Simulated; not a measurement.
# What PBE and RPA@PBE cost for Mn2O5

Mn2O5 has 7 atoms, and is taken here with a charge of −1 and with spin multiplicity 2. A run at the RPA@PBE/def2-TZVPD level (296 basis functions) finished in 23 s, on 4 threads of an Arm Neoverse V2, building on an earlier run. Every run below took under a minute.

Neighbour distances: Mn–O 1.64 to 2.49 Å, O–O 1.45 Å. Single points, computed with an electronic-structure code. Settings: unrestricted; no search from other starts. Each run used 4 threads of an Arm Neoverse V2.

| Method | Basis | Energy (hartree) | Correlation energy (hartree) | Wall time | Notes |
| --- | --- | --- | --- | --- | --- |
| BLYP-D4 | def2-TZVPD (296 functions) | −2678.43959 | – | 11 s | started from an earlier run |
| PBE-D4 | def2-TZVPD (296 functions) | −2677.51648 | – | 9.5 s | started from an earlier run; also forces |
| B97M-V | def2-TZVPD (296 functions) | −2677.65942 | – | 35 s | started from an earlier run |
| r²SCAN-D4 | def2-TZVPD (296 functions) | −2678.11765 | – | 19 s | started from an earlier run |
| HF | STO-3G (61 functions) | −2644.21988 | – | 4.0 s |  |
| HSE06-D4 | def2-TZVPD (296 functions) | −2677.43480 | – | 28 s | started from an earlier run |
| PBE0-D4 | def2-TZVPD (296 functions) | −2677.46375 | – | 27 s | started from an earlier run |
| MP2 | def2-TZVPD (296 functions) | −2675.98636 | −1.96240 | 25 s | 15 frozen orbitals; started from an earlier run |
| RPA@PBE | def2-TZVPD (296 functions) | −2676.84649 | −3.25099 | 23 s | 15 frozen orbitals; started from an earlier run |

No ratio to PBE-D4/def2-TZVPD is drawn for the higher levels, since the runs differ in settings. The highest filled level lies above zero in at least one run, where the extra charge is then held only by the finite basis. ⟨S²⟩ of the unrestricted determinant reaches 5.63, against 0.75 for a pure spin state.

The RPA@PBE/def2-TZVPD run was launched with `dft run in.yaml --threads 4 --pin off --events-out ev --progress --plain --max-ram 4787MiB`.

Times are wall-clock times, each measured once on a host shared with other jobs, which makes it rough. The times of the program are those of a development build of December 2026. The results hold for the settings shown, and need not be converged.
